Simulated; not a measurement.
# Timings for CH6F2SiSn: HF and r²SCAN

CH6F2SiSn (SMILES C[SiH](F)[SnH2][F]) has 11 atoms, and is taken here as neutral and with spin multiplicity 1. A run at the r²SCAN-D4/def2-SVP level (116 basis functions) took 2.8 s, on 2 threads of an Arm Neoverse V2.

Neighbour distances include: Sn–Si 2.55 Å, Sn–F 1.99 Å, Si–F 1.61 Å, Si–C 1.89 Å. Single points, computed with an electronic-structure code. Each run used 2 threads of an Arm Neoverse V2.
- r²SCAN-D4 (def2-SVP, 116 functions; no search from other starts; core potential): 2.8 s; energy −744.92904 hartree, HOMO–LUMO gap 5.13 eV
- HF (STO-3G, 57 functions): 0.54 s; energy −6485.92083 hartree

No ratio is drawn from the two times, since the runs differ in settings.

The r²SCAN-D4/def2-SVP run was launched with `dft run input.yaml --threads 2 --pin off --max-ram 4350MiB --events-out events.jsonl --progress --plain --runs-dir runs`.

Times are wall-clock times, each measured once on a shared host, where other jobs can slow it. The times of the program are those of a development build of December 2026. Unless noted, its times include a search for a lower state from other starts. Results belong to these settings; their convergence is not shown here.
